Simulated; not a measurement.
# How long does CCSD(T) take for CH8OSSi2?

CH8OSSi2 (SMILES OCS[SiH2][SiH3]) has 13 atoms, and is taken here as neutral and with spin multiplicity 1. A run at the CCSD(T)/def2-TZVPP level (300 basis functions) finished in 12 min, on 4 threads of an Arm Neoverse V2.

Neighbour distances include: Si–S 2.14 Å, Si–Si 2.34 Å, C–S 1.83 Å, C–O 1.39 Å. Single points, computed with an electronic-structure code. Each one ran with 4 threads of an Arm Neoverse V2.

| Method | Basis | Energy (hartree) | Correlation energy (hartree) | HOMO–LUMO gap (eV) | Dipole (D) | Wall time | Notes |
| --- | --- | --- | --- | --- | --- | --- | --- |
| LDA | def2-TZVPP (300 functions) | −1090.76530 | – | 4.62 | – | 1.8 s |  |
| BLYP-D4 | def2-TZVPP (300 functions) | −1095.37847 | – | 4.74 | – | 2.7 s |  |
| B97M-V | def2-TZVPP (300 functions) | −1095.13711 | – | 5.22 | – | 13 s |  |
| r²SCAN-D4 | def2-TZVPP (300 functions) | −1095.26815 | – | 5.22 | 0.85 | 6.0 s | also forces |
| BHLYP-D4 | def2-TZVPP (300 functions) | −1095.35564 | – | 8.76 | – | 4.3 s |  |
| HSE06-D4 | def2-TZVPP (300 functions) | −1094.87753 | – | 5.98 | – | 4.5 s |  |
| PBE0-D4 | def2-TZVPP (300 functions) | −1094.90502 | – | 6.75 | – | 4.1 s |  |
| PBE-QIDH | def2-TZVPP (300 functions) | −1094.62215 | – | – | – | 7.5 s | 17 frozen orbitals |
| MP2 | def2-QZVPP (564 functions) | −1093.81911 | −0.91025 | – | – | 33 s | 17 frozen orbitals |
| RPA@PBE | def2-TZVPP (300 functions) | −1094.26873 | −1.46704 | – | – | 7.0 s | 17 frozen orbitals |
| CCSD(T) | def2-TZVPP (300 functions) | −1093.82267 | −0.94830 | – | – | 12 min | 17 frozen orbitals |

On like hardware and at like settings, PBE-QIDH/def2-TZVPP took about 4.3 times as long as LDA/def2-TZVPP, RPA@PBE/def2-TZVPP about 4.0 times and CCSD(T)/def2-TZVPP about 420 times. No ratio to LDA/def2-TZVPP is drawn for r²SCAN-D4/def2-TZVPP or MP2/def2-QZVPP, since the runs differ in settings.

The CCSD(T)/def2-TZVPP run was launched with `dft run in.yaml --threads 4 --pin off --events-out ev --progress --plain --max-ram 10444MiB`.

Times are wall-clock times, each measured once on a host shared with other jobs, which makes it rough. The times of the program are those of a development build of December 2026. Unless noted, its times include a search for a lower state from other starts. The results hold for the settings shown, and need not be converged.
